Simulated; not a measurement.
# The cost of calculations on C3H10NPSi

C3H10NPSi (SMILES C[Si]1(P)CCN1) has 16 atoms, and is taken here as neutral and with spin multiplicity 1. A run at the CCSD(T)/def2-SVP level (142 basis functions) needed 15 s, on 4 threads of an Arm Neoverse V2. Every run below took under a minute.

Neighbour distances include: Si–P 2.28 Å, Si–N 1.74 Å, Si–C 1.87 to 1.90 Å, C–N 1.46 Å. Single points, computed with an electronic-structure code. Hardware for each run: 4 threads of an Arm Neoverse V2.
- MP2 (def2-TZVPP, 348 functions; 14 frozen orbitals): 6.6 s; energy −804.65976 hartree, correlation energy −1.00586 hartree
- CCSD(T) (def2-SVP, 142 functions; 14 frozen orbitals): 15 s; energy −804.14776 hartree, correlation energy −0.91279 hartree

No cost ratio is given, since the runs differ in settings.

Another geometry was used too. Neighbour distances include: Si–P 2.27 Å, Si–N 1.73 Å, Si–C 1.90 to 1.92 Å, C–N 1.45 Å. Single point, computed with an electronic-structure code. Settings: def2-SVP (142 functions); no search from other starts. r²SCAN-D4 took 1.6 s on 4 threads of an Arm Neoverse V2. Result: energy −805.46784 hartree.

The CCSD(T)/def2-SVP run was launched with `dft run input.yaml --threads 4 --pin off --max-ram 7830MiB --events-out events.jsonl --progress --plain --runs-dir runs`.

Each time is the wall time of a single run on a shared host, where other jobs can slow it. The times of the program are those of a development build of December 2026. Unless noted, its times include a search for a lower state from other starts. Results belong to these settings; their convergence is not shown here.
